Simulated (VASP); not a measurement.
# Timings for Ag16I: PBE, r²SCAN and more

The system is a slab of composition Ag16I. A run at the r²SCAN+rVV10 level (17 atoms, 6×6×1 k mesh) finished in 1.9 h in VASP, with 1 MPI rank on an AMD EPYC (Zen 5).

Cell: 17 atoms, edges of 5.784, 5.784 and 23.584 Å, angles of 90°, 90° and 60°. Single points with forces and stress, run with VASP 6.6.1. Settings: a 6×6×1 k mesh; no spin polarisation. Each one ran with 1 MPI rank on an AMD EPYC (Zen 5).
- PBE-D3(BJ) (plane waves to 400 eV with PAW (Ag, I)): 29 min; no gap, largest force 0.035 eV/Å
- RPBE (plane waves to 400 eV with PAW (Ag, I)): 30 min; no gap, largest force 0.495 eV/Å
- r²SCAN+rVV10 (plane waves to 440 eV with PAW (Ag, I)): 1.9 h; no gap, largest force 0.067 eV/Å

No ratio to PBE-D3(BJ) is drawn for r²SCAN+rVV10, since the runs differ in settings. The time of r²SCAN+rVV10 includes a first step with PBE, which took 29 min.

Each step of the r²SCAN+rVV10 run was launched with `mpirun -np 1 vasp_std > vasp.out`.

Each time is the wall time of a single run on a host shared with other jobs, which makes it rough. Results belong to these settings; their convergence is not shown here.
